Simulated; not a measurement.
C7H14 at 3 levels of theory: results, times and hardware

C7H14 (SMILES CC1CC(C)C1C) has 21 atoms, and is taken here as neutral and with spin multiplicity 1. A run at the CCSD(T)/def2-SVP level (168 basis functions) needed 19 s, on 4 threads of an Intel Xeon Platinum 8259CL (Cascade Lake). Every run below took under a minute.

Neighbour distances: C–C 1.52 to 1.56 Å, C–H 1.10 to 1.11 Å. Single points, computed with an electronic-structure code. Each run used 4 threads of an Intel Xeon Platinum 8259CL (Cascade Lake).

Method   Basis                       Energy (hartree)  Correlation energy (hartree)  Wall time  Notes
MP2      def2-TZVPP (413 functions)  −274.52396        −1.21825                      15 s       7 frozen orbitals
CCSD(T)  def2-SVP (168 functions)    −274.14073        −1.12563                      19 s       7 frozen orbitals

No cost ratio is given, since the runs differ in settings.

Another geometry was used too. Neighbour distances: C–C 1.52 to 1.54 Å, C–H 1.09 Å. Single point, run with an electronic-structure code. Settings: def2-SVP (168 functions); no search from other starts. r²SCAN-D4 took 2.9 s on 4 threads of an Intel Xeon Platinum 8259CL (Cascade Lake). Result: energy −274.78197 hartree.

The CCSD(T)/def2-SVP run was launched with:
    dft run input.yaml --threads 4 --pin off --max-ram 8700MiB --events-out events.jsonl --progress --plain --runs-dir runs

Each time is the wall time of a single run on a host shared with other jobs, which makes it rough. The program was a development build of December 2026, and later builds may differ in speed. Unless noted, its times include a search for a lower state from other starts. The results hold for the settings shown, and need not be converged.
